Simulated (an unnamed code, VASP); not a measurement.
# The cost of calculations on SrTi2O4

The system is a crystal of composition SrTi2O4. A run at the r²SCAN level (14 atoms, 6×6×6 k mesh) finished in 2.3 min in the unnamed code, on 1 thread of an Intel Xeon 6975P-C (Granite Rapids).

Starting cell: 14 atoms, space group Fd-3m, edges of 6.343 Å, angles of 60°, 12.89 Å³ per atom. Relaxation of cell and atoms, run with VASP 6.6.1. Further output: populations. Settings: plane waves to 600 eV with PAW (O, Sr_sv, Ti_sv); a 3×3×3 k mesh; spin-polarised; PBE. Result: relaxed volume 13.30 Å³/atom, no gap, net moment 1.57 μB.

Another cell: 14 atoms, space group Fd-3m, edges of 6.397 Å, angles of 60°, 13.22 Å³ per atom. Single point with forces, stress and populations, computed with the unnamed code. Settings: plane waves to 500 eV with PAW; a 6×6×6 k mesh; spin-polarised. r²SCAN took 2.3 min on 1 thread of an Intel Xeon 6975P-C (Granite Rapids). Result: no gap, pressure −0.9 GPa, largest force 0.107 eV/Å, net moment 3.90 μB.

The r²SCAN run was launched with `dft run input.yaml --threads 1 --pin off --max-ram 2560MiB --backend cpu --events-out ev --progress --plain --runs-dir out`.

Times are wall-clock times, each measured once on a host shared with other jobs, which makes it rough. The unnamed code was a development build of December 2026, and later builds may differ in speed. With spin, its times can include a search for a lower state. Some runs may not have reached the lowest state. The results hold for the settings shown, and need not be converged.
